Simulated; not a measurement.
# How long does CCSD(T) take for Si2PH?

Si2PH (SMILES [Si]1=[SiH]P=1) has 4 atoms, and is taken here as neutral and with spin multiplicity 1. A run at the CCSD(T)/def2-TZVPP level (140 basis functions) needed 6.0 s, on 1 thread of an Intel Xeon 6975P-C (Granite Rapids).

Neighbour distances: Si–P 2.12 to 2.29 Å, Si–Si 2.27 Å, Si–H 1.49 Å. Single points, run with an electronic-structure code. Each run used 1 thread of an Intel Xeon 6975P-C (Granite Rapids).

| Method | Basis | Energy (hartree) | Correlation energy (hartree) | HOMO–LUMO gap (eV) | Dipole (D) | Wall time | Notes |
| --- | --- | --- | --- | --- | --- | --- | --- |
| PBE0 | def2-TZVPD (138 functions) | −920.54022 | – | 3.83 | 1.43 | 2.3 s | also forces |
| CCSD(T) | def2-TZVPP (140 functions) | −919.55507 | −0.41010 | – | – | 6.0 s | 15 frozen orbitals |

No cost ratio is given, since the runs differ in settings.

Another geometry was used too. Neighbour distances: Si–P 2.18 to 2.22 Å, Si–Si 2.28 Å, Si–H 1.47 Å. Single point, run with an electronic-structure code. Settings: def2-SVP (59 functions); no search from other starts. r²SCAN-D4 took 0.64 s on 1 thread of an Intel Xeon 6975P-C (Granite Rapids). Result: energy −920.51566 hartree, HOMO–LUMO gap 2.41 eV.

The CCSD(T)/def2-TZVPP run was launched with `dft run input.yaml --threads 1 --pin off --max-ram 2610MiB --events-out events.jsonl --progress --plain --runs-dir runs`.

Each time is the wall time of a single run on a shared host, where other jobs can slow it. The times of the program are those of a development build of December 2026. Unless noted, its times include a search for a lower state from other starts. The results hold for the settings shown, and need not be converged.
